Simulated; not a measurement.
# Timings for C5H7FGeO: r²SCAN, CCSD(T) and more

C5H7FGeO (SMILES C=CC[C](=C=O)[GeH2][F]) has 15 atoms, and is taken here as neutral and with spin multiplicity 1. A run at the CCSD(T)/def2-SVP level (165 basis functions) took 27 s, on 4 threads of an AMD EPYC 9R45 (Zen 5). Every run below took under a minute.

Neighbour distances include: Ge–F 1.76 Å, Ge–C 1.94 Å, C–O 1.17 Å, C–C 1.32 to 1.53 Å. Single points, run with an electronic-structure code. Each run used 4 threads of an AMD EPYC 9R45 (Zen 5).
- MP2 (def2-TZVPP, 363 functions; 16 frozen orbitals): 5.7 s; energy −2444.75286 hartree, correlation energy −1.52842 hartree
- CCSD(T) (def2-SVP, 165 functions; 16 frozen orbitals): 27 s; energy −2443.86467 hartree, correlation energy −1.34046 hartree

No cost ratio is given, since the runs differ in settings.

Another geometry was used too. Neighbour distances include: Ge–F 1.75 Å, Ge–C 1.95 Å, C–O 1.16 Å, C–C 1.29 to 1.52 Å. Single point, run with an electronic-structure code. Settings: def2-SVP (165 functions); no search from other starts. r²SCAN-D4 took 1.1 s on 4 threads of an AMD EPYC 9R45 (Zen 5). Result: energy −2446.05403 hartree.

The CCSD(T)/def2-SVP run was launched with `dft run input.yaml --threads 4 --pin off --max-ram 7830MiB --events-out events.jsonl --progress --plain --runs-dir runs`.

Times are wall-clock times, each measured once on a shared host, where other jobs can slow it. The times of the program are those of a development build of December 2026. Unless noted, its times include a search for a lower state from other starts. Results belong to these settings; their convergence is not shown here.
